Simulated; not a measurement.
# Li2RhCl6: results and run times by method

The system is a crystal of composition Li2RhCl6. A run at the r²SCAN level (9 atoms, 8×8×8 k mesh) took 5.4 min, on 1 thread of an Intel Xeon Platinum 8259CL (Cascade Lake).

Cell: 9 atoms, space group Fm-3m, edges of 6.710 Å, angles of 60°, 23.74 Å³ per atom. Single points with forces, stress, bands on a path, DOS, Bader charges and populations, run with an electronic-structure code. Settings: an 8×8×8 k mesh; spin-polarised. Each run used 1 thread of an Intel Xeon Platinum 8259CL (Cascade Lake).

| Method | Basis | Gap (eV) | Pressure (GPa) | Largest force (eV/Å) | Net moment (μB) | Wall time | Notes |
| --- | --- | --- | --- | --- | --- | --- | --- |
| PBE | PAW, 420 eV | none | 0.0 | 0.004 | 0.96 | 3.1 min | started from an earlier run |
| r²SCAN | PAW, 500 eV | none | −0.8 | 0.111 | 1.00 | 5.4 min |  |

No ratio is drawn from the two times, since the runs differ in settings.

The r²SCAN run was launched with `dft run input.yaml --threads 1 --pin off --max-ram 2560MiB --backend cpu --events-out ev --progress --plain --runs-dir out`.

Each time is the wall time of a single run on a shared host, where other jobs can slow it. The times of the program are those of a development build of December 2026. With spin, its times can include a search for a lower state. Some runs may not have reached the lowest state. Results belong to these settings; their convergence is not shown here.
